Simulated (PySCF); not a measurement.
# Timings for C5H8F3OP: KT2 and PBE0

C5H8F3OP (SMILES CC=CP(C)(=O)C(F)(F)F) has 18 atoms, and is taken here as neutral and with spin multiplicity 1. An NMR calculation at the PBE0/pcSseg-1 level (217 basis functions) needed 33 s in PySCF, on 1 thread of an Arm Neoverse V2. Every run below took under a minute.

Neighbour distances include: P–O 1.49 Å, C–P 1.79 to 1.89 Å, C–F 1.33 to 1.34 Å, C–C 1.34 to 1.49 Å. NMR calculations, computed with PySCF 2.14.0 (with in-house routines). Settings: pcSseg-1 (217 functions); density fitting. Each one ran with 1 thread of an Arm Neoverse V2.
- KT2: 46 s; mean C shielding 95.9 ppm, mean H shielding 28.27 ppm, HOMO–LUMO gap 4.84 eV
- PBE0 (continuum solvent, dichloromethane; also field gradients): 33 s; mean C shielding 93.1 ppm, mean H shielding 28.12 ppm, HOMO–LUMO gap 7.36 eV

No ratio is drawn from the two times, since the runs differ in settings.

Times are wall-clock times, each measured once on a shared host, where other jobs can slow it. Results belong to these settings; their convergence is not shown here.
